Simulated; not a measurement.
What r²SCAN and B3LYP cost for C6H5N3

C6H5N3 (SMILES c1ccc2n[nH]nc2c1) has 14 atoms, and is taken here as neutral and with spin multiplicity 3, which need not be its ground state. A run at the B3LYP-D4/def2-TZVP level (309 basis functions) finished in 24 s, on 4 threads of an Intel Xeon 6975P-C (Granite Rapids). Every run below took under a minute.

Neighbour distances include: N–N 1.32 Å, C–N 1.35 Å, C–C 1.37 to 1.42 Å, N–H 1.01 Å. Single point with forces, run with an electronic-structure code. Settings: def2-TZVP (309 functions); unrestricted. B3LYP-D4 took 24 s on 4 threads of an Intel Xeon 6975P-C (Granite Rapids). Result: energy −395.92812 hartree, dipole 0.92 D.

Another geometry was used too. Neighbour distances include: N–N 1.31 Å, C–N 1.34 Å, C–C 1.37 to 1.43 Å, N–H 1.01 Å. Single point, computed with an electronic-structure code. Settings: def2-SVP (151 functions); unrestricted; no search from other starts. r²SCAN-D4 took 4.2 s on 4 threads of an Intel Xeon Platinum 8259CL (Cascade Lake). Result: energy −395.25580 hartree.

The B3LYP-D4/def2-TZVP run was launched with:
    dft run input.yaml --threads 4 --pin off --max-ram 11264MiB --backend cpu --events-out ev --progress --plain --runs-dir out

Each time is the wall time of a single run on a shared host, where other jobs can slow it. The program was a development build of December 2026, and later builds may differ in speed. Unless noted, its times include a search for a lower state from other starts. The results hold for the settings shown, and need not be converged.
